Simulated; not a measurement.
# What PBE and CCSD(T) cost for Sb4

Sb4 has 4 atoms, and is taken here with a charge of −1 and with spin multiplicity 2. A run at the CCSD(T)/def2-SVPD level (128 basis functions) needed 5.3 min, on 4 threads of an Arm Neoverse N1, building on an earlier run. Every run below took under ten minutes.

Neighbour distances: Sb–Sb 2.68 to 2.69 Å. Single points, run with an electronic-structure code. Settings: unrestricted; no search from other starts; core potential; started from an earlier run. Each run used 4 threads of an Arm Neoverse N1.
- PBE-D4 (def2-TZVPD, 224 functions; also forces): 13 s; energy −961.12081 hartree
- r²SCAN-D4 (def2-TZVPD, 224 functions): 26 s; energy −961.49883 hartree
- B3LYP-D4 (def2-TZVPD, 224 functions): 52 s; energy −961.44993 hartree
- PBE0-D4 (def2-TZVPD, 224 functions): 26 s; energy −961.15018 hartree
- PBE-QIDH (def2-TZVPD, 224 functions; 16 frozen orbitals): 39 s; energy −960.33309 hartree
- CCSD(T) (def2-SVPD, 128 functions; 16 frozen orbitals): 5.3 min; energy −957.59802 hartree, correlation energy −0.47997 hartree

No ratio to PBE-D4/def2-TZVPD is drawn for the higher levels, since the runs differ in settings. ⟨S²⟩ of the unrestricted determinant reaches 2.53, against 0.75 for a pure spin state.

The CCSD(T)/def2-SVPD run was launched with `dft run in.yaml --threads 4 --pin off --events-out ev --progress --plain --max-ram 8704MiB`.

Times are wall-clock times, each measured once on a host shared with other jobs, which makes it rough. The program was a development build of December 2026, and later builds may differ in speed. Results belong to these settings; their convergence is not shown here.
